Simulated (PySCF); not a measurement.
# C5H7FO4 at 2 levels of theory: results, times and hardware

C5H7FO4 (SMILES CC(=O)C1(F)OCOCO1) has 17 atoms, and is taken here as neutral and with spin multiplicity 1. An NMR calculation at the PBE0/pcSseg-1 level (205 basis functions) took 99 s in PySCF, on 1 thread of an AMD EPYC.

Neighbour distances: C–F 1.36 Å, C–O 1.20 to 1.41 Å, C–C 1.50 to 1.55 Å, C–H 1.10 to 1.11 Å. NMR calculations, run with PySCF 2.14.0 (with in-house routines). Settings: pcSseg-1 (205 functions); density fitting. Each run used 1 thread of an AMD EPYC.
- PBE0 (also field gradients): 99 s; mean C shielding 82.1 ppm, mean H shielding 27.31 ppm, HOMO–LUMO gap 6.77 eV
- WP04: 99 s; mean C shielding 67.8 ppm, mean H shielding 27.68 ppm, HOMO–LUMO gap 5.57 eV

No ratio is drawn from the two times, since the runs differ in settings.

Times are wall-clock times, each measured once on a shared host, where other jobs can slow it. Results belong to these settings; their convergence is not shown here.
